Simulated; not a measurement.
# How long does PBE0 take for Hf2B2?

Hf2B2 has 4 atoms, and is taken here with a charge of +1 and with spin multiplicity 2. A run at the PBE0-D4/def2-TZVP level (142 basis functions) needed 11 s, on 4 threads of an Arm Neoverse V1, building on an earlier run. Every run below took under a minute.

Neighbour distances: Hf–Hf 2.54 Å, Hf–B 2.24 to 2.25 Å, B–B 1.61 Å. Single points, run with an electronic-structure code. Settings: def2-TZVP (142 functions); unrestricted; no search from other starts; core potential; started from an earlier run. Hardware for each run: 4 threads of an Arm Neoverse V1.

| Method | Energy (hartree) | Wall time |
| --- | --- | --- |
| PBE-D4 | −145.26106 | 4.2 s |
| r²SCAN-D4 | −145.28229 | 23 s |
| PBE0-D4 | −145.17656 | 11 s |

No ratio to PBE-D4 is drawn for r²SCAN-D4 or PBE0-D4, because of a start from an earlier run. ⟨S²⟩ of the unrestricted determinant reaches 1.02, against 0.75 for a pure spin state.

The PBE0-D4 run was launched with `dft run in.yaml --threads 4 --pin off --events-out ev --progress --plain --max-ram 3916MiB`.

Each time is the wall time of a single run on a shared host, where other jobs can slow it. The program was a development build of December 2026, and later builds may differ in speed. The results hold for the settings shown, and need not be converged.
